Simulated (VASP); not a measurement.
# What PBEsol and HSE06 cost for Ge4Si5C9

The system is a slab of composition Ge4Si5C9. A run at the HSE06 level (18 atoms, 2×2×1 k mesh) finished in 52 min in VASP, on one NVIDIA H100 GPU and 4 MPI ranks on an AMD EPYC 7R13 (Zen 3).

Cell: 18 atoms, edges of 9.429, 9.432 and 15.000 Å, angles of 90°, 90° and 120°. Single points with forces and stress, computed with VASP 6.6.1. Settings: plane waves to 520 eV with PAW (C, Ge_d, Si); no spin polarisation.
- PBEsol (3×3×1 mesh): 17 min with 1 MPI rank on an AMD EPYC 9755; gap 2.35 eV, largest force 0.077 eV/Å
- HSE06 (2×2×1 mesh; PRECFOCK = Fast): 52 min on one NVIDIA H100 GPU and 4 MPI ranks on an AMD EPYC 7R13 (Zen 3); gap 3.17 eV, largest force 0.052 eV/Å

No cost ratio is given, since the runs differ in hardware and settings. The time of HSE06 includes a first step with PBE, which took 9.2 min. A busy host probably lengthened the runs of PBEsol and HSE06.

Each step of the HSE06 run was launched with `mpirun -np 4 vasp_std > vasp.out`.

Times are wall-clock times, each measured once on a host shared with other jobs, which makes it rough. Other jobs may have used the GPU too. Gaps lie between the cell's highest filled and lowest empty level on the k mesh. The results hold for the settings shown, and need not be converged.
